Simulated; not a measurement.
# How long does HSE06 take for YZr31O63?

The system is a supercell of composition YZr31O63 with a charge of +1 per cell. A run at the HSE06 level (95 atoms, 1×1×1 k mesh) took 3.4 min, on 8 threads of an Arm Neoverse V1, building on an earlier run. Every run below took under five minutes.

Cell: 95 atoms, edges of 10.241, 10.241 and 10.568 Å, angles of 90°, 11.67 Å³ per atom. Single points with forces, run with an electronic-structure code. Settings: no spin polarisation. Each one ran with 8 threads of an Arm Neoverse V1.
- PBE (plane waves to 420 eV with PAW (an earlier set); 2×2×2 shifted mesh; started from an earlier run; also populations and analysis of states): 2.1 min; gap 4.03 eV, largest force 0.069 eV/Å
- r²SCAN (plane waves to 500 eV with PAW (an earlier set); 1×1×1 mesh): 22 s; gap 4.29 eV, largest force 0.050 eV/Å
- HSE06 (plane waves to 420 eV with PAW (an earlier set); 1×1×1 mesh; started from an earlier run; also populations and analysis of states): 3.4 min; gap 5.37 eV, largest force 0.200 eV/Å

No ratio to PBE is drawn for r²SCAN or HSE06, since the runs differ in settings.

The HSE06 run was launched with `dft run input.yaml --threads 8 --pin off --max-ram 19783MiB --backend cpu --events-out ev --progress --plain --runs-dir out`.

Times are wall-clock times, each measured once on a host shared with other jobs, which makes it rough. The times of the program are those of a development build of December 2026. Gaps lie between the cell's highest filled and lowest empty level on the k mesh. The results hold for the settings shown, and need not be converged.
